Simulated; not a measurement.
# The cost of calculations on CH4ClNSi2

CH4ClNSi2 (SMILES N#C[SiH2][SiH2]Cl) has 9 atoms, and is taken here as neutral and with spin multiplicity 1. A run at the CCSD(T)/def2-TZVPP level (244 basis functions) took 1.7 min, on 4 threads of an Arm Neoverse V2. Every run below took under five minutes.

Neighbour distances include: Si–Cl 2.06 Å, Si–Si 2.34 Å, Si–C 1.85 Å, C–N 1.15 Å. Single points, computed with an electronic-structure code. Each run used 4 threads of an Arm Neoverse V2.

| Method | Basis | Energy (hartree) | Correlation energy (hartree) | HOMO–LUMO gap (eV) | Dipole (D) | Wall time | Notes |
| --- | --- | --- | --- | --- | --- | --- | --- |
| LDA | def2-TZVPP (244 functions) | −1129.91870 | – | 5.16 | – | 1.2 s |  |
| BLYP-D4 | def2-TZVPP (244 functions) | −1134.53663 | – | 5.34 | – | 2.2 s |  |
| B97M-V | def2-TZVPP (244 functions) | −1134.27841 | – | 5.81 | – | 8.0 s |  |
| r²SCAN-D4 | def2-TZVPP (244 functions) | −1134.41698 | – | 5.78 | 2.48 | 4.9 s | also forces |
| HSE06-D4 | def2-TZVPP (244 functions) | −1134.02397 | – | 6.60 | – | 3.4 s |  |
| LC-ωPBE | def2-TZVPP (244 functions) | −1134.17164 | – | 12.21 | – | 2.5 s |  |
| PBE0-D4 | def2-TZVPP (244 functions) | −1134.05024 | – | 7.37 | – | 3.3 s |  |
| B2PLYP | def2-TZVPP (244 functions) | −1134.11143 | – | – | – | 5.0 s | 17 frozen orbitals |
| MP2 | def2-QZVPP (444 functions) | −1132.99075 | −0.82237 | – | – | 18 s | 17 frozen orbitals |
| RPA@PBE | def2-TZVPP (244 functions) | −1133.36222 | −1.29283 | – | – | 4.1 s | 17 frozen orbitals |
| CCSD(T) | def2-TZVPP (244 functions) | −1132.98420 | −0.85007 | – | – | 1.7 min | 17 frozen orbitals |

On like hardware and at like settings, B2PLYP/def2-TZVPP took about 4.0 times as long as LDA/def2-TZVPP, RPA@PBE/def2-TZVPP about 3.3 times and CCSD(T)/def2-TZVPP about 80 times. No ratio to LDA/def2-TZVPP is drawn for r²SCAN-D4/def2-TZVPP or MP2/def2-QZVPP, since the runs differ in settings.

The CCSD(T)/def2-TZVPP run was launched with `dft run in.yaml --threads 4 --pin off --events-out ev --progress --plain --max-ram 10444MiB`.

Times are wall-clock times, each measured once on a host shared with other jobs, which makes it rough. The program was a development build of December 2026, and later builds may differ in speed. Unless noted, its times include a search for a lower state from other starts. Results belong to these settings; their convergence is not shown here.
